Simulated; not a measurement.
# The cost of calculations on W23Se47Cl

The system is a supercell of composition W23Se47Cl with a charge of −3 per cell. A run at the HSE06 level (71 atoms, 1×1×1 shifted k mesh) needed 2.8 min, on one NVIDIA H100 GPU and 4 threads of an AMD EPYC 7R13 (Zen 3), building on an earlier run. Every run below took under five minutes.

Cell: 71 atoms, edges of 11.258, 11.258 and 12.826 Å, angles of 90°, 90° and 120°, 19.83 Å³ per atom. Single points with forces, computed with an electronic-structure code. Settings: spin-polarised; total moment held. Hardware for each run: one NVIDIA H100 GPU and 4 threads of an AMD EPYC 7R13 (Zen 3).
- PBE (plane waves to 420 eV with PAW (an earlier set); 2×2×2 shifted mesh; started from an earlier run; also populations, field gradients and analysis of states): 51 s; gap 0.05 eV, largest force 0.152 eV/Å, net moment 2.00 μB
- r²SCAN (plane waves to 500 eV with PAW (an earlier set); 2×2×2 shifted mesh): 30 s; gap 0.15 eV, largest force 0.376 eV/Å, net moment 2.00 μB
- HSE06 (plane waves to 420 eV with PAW (an earlier set); 1×1×1 shifted mesh; started from an earlier run; also populations, field gradients and analysis of states): 2.8 min; largest force 0.584 eV/Å

No ratio to PBE is drawn for r²SCAN or HSE06, since the runs differ in settings. At one k point in this cell, the results of HSE06 may be off.

Each time is the wall time of a single run on a shared host, where other jobs can slow it. Other jobs may have used the GPU too. The program was a development build of December 2026, and later builds may differ in speed. With spin, its times can include a search for a lower state. Gaps lie between the cell's highest filled and lowest empty level on the k mesh. The results hold for the settings shown, and need not be converged.
